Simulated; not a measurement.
# What PBE and HSE06 cost for Hf4Si4O17

The system is a supercell of composition Hf4Si4O17. A run at the HSE06 level (25 atoms, 1×1×1 shifted k mesh) needed 13 s, on one NVIDIA H100 GPU and 2 threads of an AMD EPYC 7R13 (Zen 3), building on an earlier run. Every run below took under a minute.

Cell: 25 atoms, edges of 6.647, 6.647 and 6.015 Å, angles of 90°, 10.63 Å³ per atom. Single points with forces, run with an electronic-structure code. Settings: a 1×1×1 shifted k mesh; no spin polarisation. Hardware for each run: one NVIDIA H100 GPU and 2 threads of an AMD EPYC 7R13 (Zen 3).

| Method | Basis | Gap (eV) | Largest force (eV/Å) | Wall time | Notes |
| --- | --- | --- | --- | --- | --- |
| PBE | PAW (an earlier set), 550 eV | 3.95 | 0.010 | 3.7 s |  |
| r²SCAN | PAW (an earlier set), 500 eV | 4.58 | 0.523 | 3.6 s |  |
| HSE06 | PAW (an earlier set), 420 eV | 6.27 | 1.292 | 13 s | started from an earlier run; also populations and analysis of states |

No ratio to PBE is drawn for r²SCAN or HSE06, since the runs differ in settings.

Each time is the wall time of a single run on a host shared with other jobs, which makes it rough. Other jobs may have used the GPU too. The times of the program are those of a development build of December 2026. Gaps lie between the cell's highest filled and lowest empty level on the k mesh. The 1×1×1 mesh is coarse, and a denser one would cost more. Results belong to these settings; their convergence is not shown here.
